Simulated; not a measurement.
Timings for Ni36O2: PBE, r²SCAN and more

The system is a slab of composition Ni36O2. A run at the r²SCAN level (38 atoms, 5×5×1 k mesh) needed 2.0 min, on one NVIDIA H100 GPU and 4 threads of an AMD EPYC 7R13 (Zen 3). Every run below took under five minutes.

Cell: 38 atoms, edges of 7.467, 7.467 and 22.597 Å, angles of 90°, 90° and 60°. Single points with forces, computed with an electronic-structure code. Settings: a 5×5×1 k mesh; spin-polarised. Hardware for each run: one NVIDIA H100 GPU and 4 threads of an AMD EPYC 7R13 (Zen 3).

Method  Basis        Gap (eV)  Largest force (eV/Å)  Net moment (μB)  Wall time
LDA     PAW, 420 eV  none      1.272                 23.45            1.7 min
PBE     PAW, 420 eV  none      0.453                 24.10            15 s
r²SCAN  PAW, 500 eV  none      0.477                 27.36            2.0 min

No ratio to PBE is drawn for r²SCAN, since the runs differ in settings.

Each time is the wall time of a single run on a shared host, where other jobs can slow it. Other jobs may have used the GPU too. The program was a development build of December 2026, and later builds may differ in speed. The results hold for the settings shown, and need not be converged.
